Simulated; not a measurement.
# How long does HSE06 take for B64N63H?

The system is a supercell of composition B64N63H. A run at the HSE06 level (128 atoms, 1×1×1 shifted k mesh) finished in 17 s, on one NVIDIA H100 GPU and 4 threads of an AMD EPYC 7R13 (Zen 3), building on an earlier run. Every run below took under a minute.

Cell: 128 atoms, edges of 9.953, 9.953 and 12.991 Å, angles of 90°, 90° and 120°, 8.71 Å³ per atom. Single points with forces, run with an electronic-structure code. Settings: no spin polarisation. Hardware for each run: one NVIDIA H100 GPU and 4 threads of an AMD EPYC 7R13 (Zen 3).
- PBE (plane waves to 420 eV with PAW (an earlier set); 2×2×2 shifted mesh; started from an earlier run; also populations and analysis of states): 8.0 s; gap 3.49 eV, largest force 0.058 eV/Å
- r²SCAN (plane waves to 500 eV with PAW (an earlier set); 1×1×1 shifted mesh): 2.8 s; gap 3.98 eV, largest force 0.226 eV/Å
- HSE06 (plane waves to 420 eV with PAW (an earlier set); 1×1×1 shifted mesh; started from an earlier run; also populations and analysis of states): 17 s; gap 4.77 eV, largest force 0.307 eV/Å

No ratio to PBE is drawn for r²SCAN or HSE06, since the runs differ in settings.

Times are wall-clock times, each measured once on a host shared with other jobs, which makes it rough. Other jobs may have used the GPU too. The times of the program are those of a development build of December 2026. Gaps lie between the cell's highest filled and lowest empty level on the k mesh. The 1×1×1 mesh is coarse, and a denser one would cost more. The results hold for the settings shown, and need not be converged.
